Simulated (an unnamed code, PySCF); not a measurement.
# The cost of calculations on C2H6O2Si

C2H6O2Si (SMILES CO[Si-]OC) has 11 atoms, and is taken here with a charge of −1 and with spin multiplicity 2. A run at the r²SCAN-D3(BJ)/ma-def2-SVP level (124 basis functions) finished in 22 s in PySCF, on 1 thread of an Arm Neoverse N1.

Neighbour distances: Si–O 1.76 Å, C–O 1.38 Å, C–H 1.11 Å. Single point, run with PySCF 2.14.0 (with in-house routines). Settings: ma-def2-SVP (124 functions); unrestricted; density fitting; continuum solvent, dichloromethane. r²SCAN-D3(BJ) took 22 s on 1 thread of an Arm Neoverse N1. Result: energy −519.46043 hartree.

Another geometry was used too. Neighbour distances: Si–O 1.62 Å, C–O 1.36 Å, C–H 1.07 Å. The geometry need not be a minimum. Single point with forces, run with the unnamed code. Settings: 6-31++G** (130 functions); restricted open-shell; no search from other starts; LDA. Result: energy −516.78255 hartree.

Times are wall-clock times, each measured once on a host shared with other jobs, which makes it rough. The results hold for the settings shown, and need not be converged.
